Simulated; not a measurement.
# LiAgF2 at 2 levels of theory: results, times and hardware

The system is a crystal of composition LiAgF2. A run at the r²SCAN level (16 atoms, 7×4×2 k mesh) took 1.8 min, on 1 thread of an Arm Neoverse V2. Every run below took under five minutes.

Cell: 16 atoms, space group P2_12_12_1, edges of 2.964, 6.116 and 11.281 Å, angles of 90°, 12.78 Å³ per atom. Single points with forces, stress, populations and field gradients, run with an electronic-structure code. Settings: a 7×4×2 k mesh; no spin polarisation. Each run used 1 thread of an Arm Neoverse V2.

| Method | Basis | Gap (eV) | Pressure (GPa) | Largest force (eV/Å) | Wall time | Notes |
| --- | --- | --- | --- | --- | --- | --- |
| PBE | PAW, 420 eV | 1.51 | −0.7 | 0.132 | 48 s |  |
| r²SCAN | PAW, 500 eV | 1.88 | −4.2 | 0.141 | 1.8 min | also fields on a grid |

No ratio is drawn from the two times, since the runs differ in settings.

The r²SCAN run was launched with `dft run input.yaml --threads 1 --pin off --max-ram 2560MiB --backend cpu --events-out ev --progress --plain --runs-dir out`.

Each time is the wall time of a single run on a shared host, where other jobs can slow it. The program was a development build of December 2026, and later builds may differ in speed. Gaps are read on the k mesh, which can miss the band edges. Results belong to these settings; their convergence is not shown here.
